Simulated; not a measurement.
# How long does CCSD(T) take for CaI2?

CaI2 has 3 atoms, and is taken here with a charge of +1 and with spin multiplicity 2. A run at the CCSD(T)/def2-TZVPP level (136 basis functions) needed 45 s, on 4 threads of an Arm Neoverse V2, building on an earlier run.

Neighbour distances: Ca–I 2.83 Å. Single points, computed with an electronic-structure code. Settings: unrestricted; no search from other starts; core potential; started from an earlier run. Hardware for each run: 4 threads of an Arm Neoverse V2.

| Method | Basis | Energy (hartree) | Correlation energy (hartree) | Wall time | Notes |
| --- | --- | --- | --- | --- | --- |
| PBE-D4 | def2-TZVP (136 functions) | −1272.60695 | – | 8.5 s |  |
| r²SCAN-D4 | def2-TZVP (136 functions) | −1273.04783 | – | 12 s |  |
| PBE0-D4 | def2-TZVP (136 functions) | −1272.69514 | – | 12 s |  |
| CCSD(T) | def2-TZVPP (136 functions) | −1271.08818 | −1.13260 | 45 s | 13 frozen orbitals |

No ratio to PBE-D4/def2-TZVP is drawn for r²SCAN-D4/def2-TZVP, PBE0-D4/def2-TZVP or CCSD(T)/def2-TZVPP, because of different settings or a start from an earlier run.

The CCSD(T)/def2-TZVPP run was launched with `dft run in.yaml --threads 4 --pin off --events-out ev --progress --plain --max-ram 3916MiB`.

Times are wall-clock times, each measured once on a shared host, where other jobs can slow it. The times of the program are those of a development build of December 2026. The results hold for the settings shown, and need not be converged.
